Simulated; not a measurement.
# The cost of calculations on C3H6OZn

C3H6OZn (SMILES C=[C](C)[Zn][OH]) has 11 atoms, and is taken here as neutral and with spin multiplicity 1. A run at the CCSD(T)/def2-TZVPP level (272 basis functions) took 3.9 min, on 4 threads of an Arm Neoverse V2. Every run below took under five minutes.

Neighbour distances include: Zn–O 1.78 Å, Zn–C 1.92 Å, C–C 1.33 to 1.50 Å, O–H 0.96 Å. Single points, computed with an electronic-structure code. Each run used 4 threads of an Arm Neoverse V2.

| Method | Basis | Energy (hartree) | Correlation energy (hartree) | HOMO–LUMO gap (eV) | Dipole (D) | Wall time | Notes |
| --- | --- | --- | --- | --- | --- | --- | --- |
| BLYP-D4 | def2-TZVPP (272 functions) | −1972.65377 | – | 4.96 | – | 2.3 s |  |
| revPBE-D4 | def2-TZVPP (272 functions) | −1972.46582 | – | 5.05 | – | 2.2 s |  |
| B97M-V | def2-TZVPP (272 functions) | −1972.24303 | – | 5.35 | – | 9.0 s |  |
| r²SCAN-D4 | def2-TZVPP (272 functions) | −1972.49793 | – | 5.43 | 1.72 | 4.9 s | also forces |
| HSE06-D4 | def2-TZVPP (272 functions) | −1972.13561 | – | 6.22 | – | 3.4 s |  |
| PBE0-D4 | def2-TZVPP (272 functions) | −1972.14819 | – | 6.99 | – | 3.2 s |  |
| r²SCAN0-D4 | def2-TZVPP (272 functions) | −1972.43329 | – | 7.26 | – | 4.8 s |  |
| PBE-QIDH | def2-TZVPP (272 functions) | −1971.86806 | – | – | – | 6.0 s | 13 frozen orbitals |
| MP2 | def2-QZVPP (508 functions) | −1971.22127 | −1.34660 | – | – | 22 s | 13 frozen orbitals |
| RPA@PBE | def2-TZVPP (272 functions) | −1971.58507 | −1.84267 | – | – | 5.5 s | 13 frozen orbitals |
| CCSD(T) | def2-TZVPP (272 functions) | −1971.10867 | −1.28530 | – | – | 3.9 min | 13 frozen orbitals |

With matching settings and hardware, PBE-QIDH/def2-TZVPP took about 2.7 times as long as BLYP-D4/def2-TZVPP, RPA@PBE/def2-TZVPP about 2.4 times and CCSD(T)/def2-TZVPP about 100 times. No ratio to BLYP-D4/def2-TZVPP is drawn for r²SCAN-D4/def2-TZVPP or MP2/def2-QZVPP, since the runs differ in settings.

The CCSD(T)/def2-TZVPP run was launched with `dft run in.yaml --threads 4 --pin off --events-out ev --progress --plain --max-ram 10444MiB`.

Each time is the wall time of a single run on a shared host, where other jobs can slow it. The program was a development build of December 2026, and later builds may differ in speed. Unless noted, its times include a search for a lower state from other starts. The results hold for the settings shown, and need not be converged.
